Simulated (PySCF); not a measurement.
# The cost of calculations on CBF5

CBF5 has 7 atoms, and is taken here as neutral and with spin multiplicity 1. A run at the B3LYP-D3(BJ)/ma-def2-TZVP level (245 basis functions) took 16 s in PySCF, on 1 thread of an Arm Neoverse N1.

Neighbour distances: C–F 1.28 Å, B–F 1.26 Å. No bond of normal length joins BF2 and CF3, which come within 2.02 Å. Single points, run with PySCF 2.14.0 (with in-house routines). Settings: ma-def2-TZVP (245 functions); density fitting. Each run used 1 thread of an Arm Neoverse N1.
- B3LYP-D3(BJ): 16 s; energy −562.47218 hartree, HOMO–LUMO gap 6.33 eV, dipole 1.19 D
- PBE0-D3(BJ): 14 s; energy −561.91850 hartree, HOMO–LUMO gap 6.80 eV, dipole 1.16 D

Each time is the wall time of a single run on a host shared with other jobs, which makes it rough. The results hold for the settings shown, and need not be converged.
